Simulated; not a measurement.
# How long does CCSD(T) take for KBr2?

KBr2 has 3 atoms, and is taken here as neutral and with spin multiplicity 2. A run at the CCSD(T)/def2-TZVPP level (129 basis functions) finished in 47 s, on 2 threads of an Arm Neoverse V1, building on an earlier run. Every run below took under a minute.

Neighbour distances: Br–Br 2.97 Å, K–Br 3.03 Å. Single points, computed with an electronic-structure code. Settings: unrestricted. Each run used 2 threads of an Arm Neoverse V1.

| Method | Basis | Energy (hartree) | Correlation energy (hartree) | Wall time | Notes |
| --- | --- | --- | --- | --- | --- |
| BLYP-D4 | def2-TZVP (129 functions) | −5748.37822 | – | 5.5 s | no search from other starts; started from an earlier run |
| revPBE-D4 | def2-TZVP (129 functions) | −5747.78168 | – | 4.2 s | no search from other starts; started from an earlier run |
| r²SCAN-D4 | def2-TZVP (129 functions) | −5748.25885 | – | 11 s | no search from other starts; started from an earlier run |
| HF | def2-TZVP (129 functions) | −5744.07574 | – | 4.0 s | no search from other starts; started from an earlier run |
| B3LYP-D4 | 6-31G (81 functions) | −5747.63050 | – | 4.3 s | no search from other starts |
| PBE0-D4 | def2-TZVP (129 functions) | −5747.55649 | – | 10 s | started from an earlier run |
| ωB97X-V | def2-TZVP (129 functions) | −5747.76295 | – | 19 s | no search from other starts; started from an earlier run |
| B2PLYP | def2-TZVP (129 functions) | −5747.40338 | – | 9.0 s | 23 frozen orbitals; no search from other starts; started from an earlier run |
| MP2 | def2-TZVP (129 functions) | −5744.78403 | −0.70829 | 4.9 s | 23 frozen orbitals; no search from other starts; started from an earlier run |
| RPA@PBE | def2-TZVP (129 functions) | −5745.10770 | −1.06754 | 6.0 s | 23 frozen orbitals; no search from other starts; started from an earlier run |
| CCSD(T) | def2-TZVPP (129 functions) | −5744.82793 | −0.75220 | 47 s | 23 frozen orbitals; no search from other starts; started from an earlier run |

No ratio to BLYP-D4/def2-TZVP is drawn for the higher levels, because of different settings or a start from an earlier run.

The CCSD(T)/def2-TZVPP run was launched with `dft run in.yaml --threads 2 --pin off --events-out ev --progress --plain --max-ram 4352MiB`.

Times are wall-clock times, each measured once on a shared host, where other jobs can slow it. The program was a development build of December 2026, and later builds may differ in speed. Unless noted, its times include a search for a lower state from other starts. Results belong to these settings; their convergence is not shown here.
